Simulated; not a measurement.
# How long does B3LYP take for AlH4O2?

AlH4O2 has 7 atoms, and is taken here with a charge of +1 and with spin multiplicity 1. A geometry optimisation at the B3LYP-D4/def2-SVPD level (102 basis functions) needed 14 s, on 2 threads of an Intel Xeon Platinum 8488C (Sapphire Rapids). Every run below took under a minute.

Neighbour distances at the start: Al–O 1.62 to 1.83 Å, Al–H 1.51 Å, O–H 0.95 to 0.99 Å. Geometry optimisation, computed with an electronic-structure code. Settings: def2-SVPD (102 functions). B3LYP-D4 took 14 s on 2 threads of an Intel Xeon Platinum 8488C (Sapphire Rapids). Result: energy −394.92626 hartree.

Neighbour distances at the start: Al–O 1.65 to 1.86 Å, Al–H 1.81 Å, O–H 0.96 to 0.97 Å. Geometry optimisation, run with an electronic-structure code. Settings: def2-SVP (66 functions). PBE-D4 took 7.5 s on 2 threads of an Arm Neoverse V1. Result: energy −394.57914 hartree.

The B3LYP-D4/def2-SVPD run was launched with `dft run input.yaml --threads 2 --pin off --max-ram 3072MiB --backend cpu --events-out ev --progress --plain --runs-dir out`.

Times are wall-clock times, each measured once on a host shared with other jobs, which makes it rough. The times of the program are those of a development build of December 2026. Unless noted, its times include a search for a lower state from other starts. The results hold for the settings shown, and need not be converged.
